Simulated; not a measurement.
[The picture that belongs here is missing.]

MgO. Isosurface of the ELF at 0.7 (green), seen along the c axis. Only the valence region is drawn (cores and ρ < 0.01 e/Å³ removed). Sticks mark near contacts.

Space group Fm-3m; a generated structure, not necessarily the stable one.

Level of theory: PBE, PAW plane waves.

In a PAW calculation such maps are meaningful between the atoms, not at the nuclei.

Where are the electrons localised?

The ELF exceeds this value in four regions wrapped around O (the valence shell of each), counted in one cell of 8 atoms. Any copies at cell faces, edges or corners count once. Along the contacts the grid gives the following. Mg–O (2.10 Å): the ELF peaks at about 0.85 in the valence shell of O, 0.6 Å from its nucleus, and is about 0.35 at the midpoint; a closed-shell, largely ionic contact.

Does the calculation make it a metal, or give it a gap?

It is gapped, with a Kohn–Sham gap of 4.8 eV between the points of the k-point mesh, an upper bound.
